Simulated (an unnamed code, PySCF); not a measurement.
# C3H7O2: results and run times by method

C3H7O2 (SMILES CCO[CH+]O) has 12 atoms, and is taken here with a charge of +1 and with spin multiplicity 1.

Neighbour distances: C–O 1.25 to 1.46 Å, C–C 1.51 Å, O–H 0.98 Å, C–H 1.09 to 1.10 Å. Single points, run with the unnamed code. Each run used 2 threads of an Intel Xeon at 2.5 GHz (Skylake/Cascade Lake).
- r²SCAN-D4 (def2-SVP, 105 functions; no search from other starts): 2.7 s; energy −268.34766 hartree
- HF (STO-3G, 32 functions): 0.39 s; energy −263.77479 hartree

No ratio is drawn from the two times, since the runs differ in settings.

Another geometry was used too. Neighbour distances: C–O 1.24 to 1.49 Å, C–C 1.50 Å, O–H 0.97 Å, C–H 1.10 Å. NMR calculation, computed with PySCF 2.14.0 (with in-house routines). Settings: pcSseg-1 (120 functions); density fitting; PBE0. Result: mean C shielding 90.2 ppm, mean H shielding 26.24 ppm, HOMO–LUMO gap 7.60 eV.

The r²SCAN-D4/def2-SVP run was launched with `dft run input.yaml --threads 2 --pin off --max-ram 4350MiB --events-out events.jsonl --progress --plain --runs-dir runs`.

Each time is the wall time of a single run on a shared host, where other jobs can slow it. The times of the unnamed code are those of a development build of December 2026. Unless noted, its times include a search for a lower state from other starts. Results belong to these settings; their convergence is not shown here.
